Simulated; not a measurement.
# How long does CCSD(T) take for CH6NSi?

CH6NSi has 9 atoms, and is taken here with a charge of −1 and with spin multiplicity 1. A run at the CCSD(T)/def2-TZVPPD level (224 basis functions) finished in 94 s, on 2 threads of an Arm Neoverse V2.

Neighbour distances include: Si–N 1.93 Å, C–N 1.51 Å, Si–H 1.53 to 1.55 Å, N–H 1.01 to 1.03 Å. Single points, run with an electronic-structure code. Settings: def2-TZVPPD (224 functions). Hardware for each run: 2 threads of an Arm Neoverse V2.

| Method | Energy (hartree) | Correlation energy (hartree) | HOMO–LUMO gap (eV) | Wall time | Notes |
| --- | --- | --- | --- | --- | --- |
| PBE-D4 | −385.65998 | – | – | 3.0 s |  |
| r²SCAN-D4 | −385.84173 | – | – | 6.0 s |  |
| B3LYP-D4 | −385.97204 | – | – | 4.4 s |  |
| PBE0-D4 | −385.69404 | – | 3.45 | 3.9 s |  |
| ωB97M-V | −385.85551 | – | – | 14 s |  |
| CCSD(T) | −385.28756 | −0.60840 | – | 94 s | 7 frozen orbitals |

On like hardware and at like settings, r²SCAN-D4 took about 2.0 times as long as PBE-D4, ωB97M-V about 4.6 times and CCSD(T) about 32 times. The highest filled level lies above zero in at least one run, where the extra charge is then held only by the finite basis.

The CCSD(T) run was launched with `dft run in.yaml --threads 2 --pin off --events-out ev --progress --plain --max-ram 4352MiB`.

Each time is the wall time of a single run on a host shared with other jobs, which makes it rough. The times of the program are those of a development build of December 2026. Unless noted, its times include a search for a lower state from other starts. Results belong to these settings; their convergence is not shown here.
